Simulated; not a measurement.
What r²SCAN and CCSD(T) cost for C3H7ClSi

C3H7ClSi (SMILES [SiH3]C1(Cl)CC1) has 12 atoms, and is taken here as neutral and with spin multiplicity 1. A run at the CCSD(T)/def2-SVP level (113 basis functions) needed 5.1 s, on 2 threads of an Intel Xeon 6975P-C (Granite Rapids). Every run below took under ten seconds.

Neighbour distances include: C–Cl 1.80 Å, Si–C 1.88 Å, C–C 1.50 to 1.51 Å, Si–H 1.49 to 1.50 Å. Single points, computed with an electronic-structure code. Each one ran with 2 threads of an Intel Xeon 6975P-C (Granite Rapids).

Method   Basis                       Energy (hartree)  Correlation energy (hartree)  Wall time  Notes
MP2      def2-TZVPP (275 functions)  −866.95901        −0.82197                      4.8 s      13 frozen orbitals
CCSD(T)  def2-SVP (113 functions)    −866.48494        −0.73546                      5.1 s      13 frozen orbitals

No cost ratio is given, since the runs differ in settings.

Another geometry was used too. Neighbour distances include: C–Cl 1.78 Å, Si–C 1.89 Å, C–C 1.50 Å, Si–H 1.46 Å. Single point, run with an electronic-structure code. Settings: def2-SVP (113 functions); no search from other starts. r²SCAN-D4 took 1.1 s on 2 threads of an Intel Xeon 6975P-C (Granite Rapids). Result: energy −867.73299 hartree, HOMO–LUMO gap 6.68 eV.

The CCSD(T)/def2-SVP run was launched with:
    dft run input.yaml --threads 2 --pin off --max-ram 5220MiB --events-out events.jsonl --progress --plain --runs-dir runs

Each time is the wall time of a single run on a shared host, where other jobs can slow it. The program was a development build of December 2026, and later builds may differ in speed. Unless noted, its times include a search for a lower state from other starts. Results belong to these settings; their convergence is not shown here.
